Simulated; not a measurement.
# How long does PBE0 take for CH3OSi?

CH3OSi (SMILES O=[C-][SiH3]) has 6 atoms, and is taken here with a charge of −1 and with spin multiplicity 1. A geometry optimisation at the PBE0-D4/def2-TZVPD level (147 basis functions) finished in 36 s, on 2 threads of an Intel Xeon Platinum 8259CL (Cascade Lake). Every run below took under a minute.

Neighbour distances at the start: Si–C 1.86 Å, C–O 1.24 Å, Si–H 1.50 to 1.52 Å. Geometry optimisations, computed with an electronic-structure code.
- revPBE (def2-SVP, 61 functions): 22 s on 1 thread of an Arm Neoverse V1; energy −404.31764 hartree
- PBE0-D4 (def2-TZVPD, 147 functions): 36 s on 2 threads of an Intel Xeon Platinum 8259CL (Cascade Lake); energy −404.39545 hartree

No cost ratio is given, since the runs differ in hardware and settings.

The PBE0-D4/def2-TZVPD run was launched with `dft run in.yaml --threads 2 --pin off --events-out ev --progress --plain --max-ram 4352MiB`.

Each time is the wall time of a single run on a shared host, where other jobs can slow it. The times of the program are those of a development build of December 2026. Unless noted, its times include a search for a lower state from other starts. The results hold for the settings shown, and need not be converged.
